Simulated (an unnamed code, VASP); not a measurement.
What r²SCAN cost for LaB2N3

The system is a crystal of composition LaB2N3. A relaxation of cell and atoms at the r²SCAN+rVV10 level (6 atoms, 12×12×4 k mesh) finished in 46 min in VASP, with 1 MPI rank on an AMD EPYC (Zen 5).

Starting cell: 6 atoms, space group P-3m1, edges of 2.728, 2.728 and 8.056 Å, angles of 90°, 90° and 120°, 8.65 Å³ per atom. Relaxation of cell and atoms, computed with VASP 6.6.1. Settings: plane waves to 600 eV with PAW (B, La, N); a 12×12×4 k mesh; no spin polarisation. r²SCAN+rVV10 took 46 min with 1 MPI rank on an AMD EPYC (Zen 5). Result: relaxed volume 8.83 Å³/atom, no gap.

The time of r²SCAN+rVV10 includes a first step with PBE, which took 82 s.

Starting cell: 6 atoms, edges of 2.780, 2.742 and 8.079 Å, angles of 89.5°, 89.2° and 120°, 8.88 Å³ per atom. Relaxation of cell and atoms, computed with the unnamed code. Further output: fields on a grid. Settings: plane waves to 420 eV with PAW; a 9×9×2 k mesh; no spin polarisation; PBEsol. Result: relaxed volume 9.12 Å³/atom, no gap.

Each step of the r²SCAN+rVV10 run was launched with:
    mpirun -np 1 vasp_std > vasp.out

Times are wall-clock times, each measured once on a host shared with other jobs, which makes it rough. The unnamed code was a development build of December 2026. Results belong to these settings; their convergence is not shown here.
